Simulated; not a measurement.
# The cost of calculations on C4H8B2

C4H8B2 has 14 atoms, and is taken here as neutral and with spin multiplicity 1. A run at the CCSD(T)/def2-SVP level (124 basis functions) finished in 11 s, on 2 threads of an Intel Xeon 6975P-C (Granite Rapids).

Neighbour distances include: C–C 1.35 to 1.47 Å, B–C 1.57 to 1.58 Å, B–B 1.80 Å, C–H 1.09 to 1.10 Å. Single points, run with an electronic-structure code. Each one ran with 2 threads of an Intel Xeon 6975P-C (Granite Rapids).

| Method | Basis | Energy (hartree) | Correlation energy (hartree) | Wall time | Notes |
| --- | --- | --- | --- | --- | --- |
| MP2 | def2-TZVPP (298 functions) | −206.38421 | −0.87152 | 9.9 s | 6 frozen orbitals |
| CCSD(T) | def2-SVP (124 functions) | −206.10515 | −0.81383 | 11 s | 6 frozen orbitals |

No cost ratio is given, since the runs differ in settings.

The CCSD(T)/def2-SVP run was launched with `dft run input.yaml --threads 2 --pin off --max-ram 5220MiB --events-out events.jsonl --progress --plain --runs-dir runs`.

Each time is the wall time of a single run on a host shared with other jobs, which makes it rough. The times of the program are those of a development build of December 2026. Unless noted, its times include a search for a lower state from other starts. Results belong to these settings; their convergence is not shown here.
